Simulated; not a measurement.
Timings for Si12O24Cl: PBE, HSE06 and more

The system is a supercell of composition Si12O24Cl with a charge of +1 per cell. A run at the HSE06 level (37 atoms, 1×1×1 shifted k mesh) needed 14 s, on 8 threads of an Intel Xeon Platinum 8488C (Sapphire Rapids), building on an earlier run. Every run below took under a minute.

Cell: 37 atoms, edges of 7.454, 7.454 and 10.042 Å, angles of 70.3°, 70.3° and 71.4°, 13.00 Å³ per atom. Single points with forces, run with an electronic-structure code. Settings: a 1×1×1 shifted k mesh; no spin polarisation. Each one ran with 8 threads of an Intel Xeon Platinum 8488C (Sapphire Rapids).

Method  Basis                         Gap (eV)  Largest force (eV/Å)  Wall time  Notes
LDA     PAW (an earlier set), 420 eV  3.34      0.407                 1.9 s
PBE     PAW (an earlier set), 550 eV  3.40      0.027                 2.5 s
r²SCAN  PAW (an earlier set), 500 eV  3.82      0.382                 3.2 s
HSE06   PAW (an earlier set), 420 eV  5.23      0.476                 14 s       started from an earlier run; also populations and analysis of states

No ratio to PBE is drawn for r²SCAN or HSE06, since the runs differ in settings. The gap is 1.89 eV wider with HSE06 than with LDA.

The HSE06 run was launched with:
    dft run input.yaml --threads 8 --pin off --max-ram 19783MiB --backend cpu --events-out ev --progress --plain --runs-dir out

Each time is the wall time of a single run on a shared host, where other jobs can slow it. The times of the program are those of a development build of December 2026. Gaps lie between the cell's highest filled and lowest empty level on the k mesh. The 1×1×1 mesh is coarse, and a denser one would cost more. Results belong to these settings; their convergence is not shown here.
